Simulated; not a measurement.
# Timings for C4H5N3O2: r²SCAN, CCSD(T) and more

C4H5N3O2 (SMILES COC(=O)c1nc[nH]n1) has 14 atoms, and is taken here as neutral and with spin multiplicity 1. A run at the CCSD(T)/def2-SVP level (151 basis functions) took 59 s, on 4 threads of an Arm Neoverse V1.

Neighbour distances include: C–O 1.20 to 1.43 Å, N–N 1.34 Å, C–N 1.31 to 1.36 Å, C–C 1.49 Å. Single points, computed with an electronic-structure code. Hardware for each run: 4 threads of an Arm Neoverse V1.

| Method | Basis | Energy (hartree) | Correlation energy (hartree) | Wall time | Notes |
| --- | --- | --- | --- | --- | --- |
| MP2 | def2-TZVPP (349 functions) | −469.31679 | −1.69318 | 11 s | 9 frozen orbitals |
| CCSD(T) | def2-SVP (151 functions) | −468.53512 | −1.45565 | 59 s | 9 frozen orbitals |

No cost ratio is given, since the runs differ in settings.

Another geometry was used too. Neighbour distances include: C–O 1.20 to 1.42 Å, N–N 1.33 Å, C–N 1.30 to 1.36 Å, C–C 1.48 Å. Single point, computed with an electronic-structure code. Settings: def2-SVP (151 functions); no search from other starts. r²SCAN-D4 took 2.2 s on 4 threads of an Arm Neoverse V1. Result: energy −469.53309 hartree.

The CCSD(T)/def2-SVP run was launched with `dft run input.yaml --threads 4 --pin off --max-ram 7830MiB --events-out events.jsonl --progress --plain --runs-dir runs`.

Times are wall-clock times, each measured once on a shared host, where other jobs can slow it. The times of the program are those of a development build of December 2026. Unless noted, its times include a search for a lower state from other starts. The results hold for the settings shown, and need not be converged.
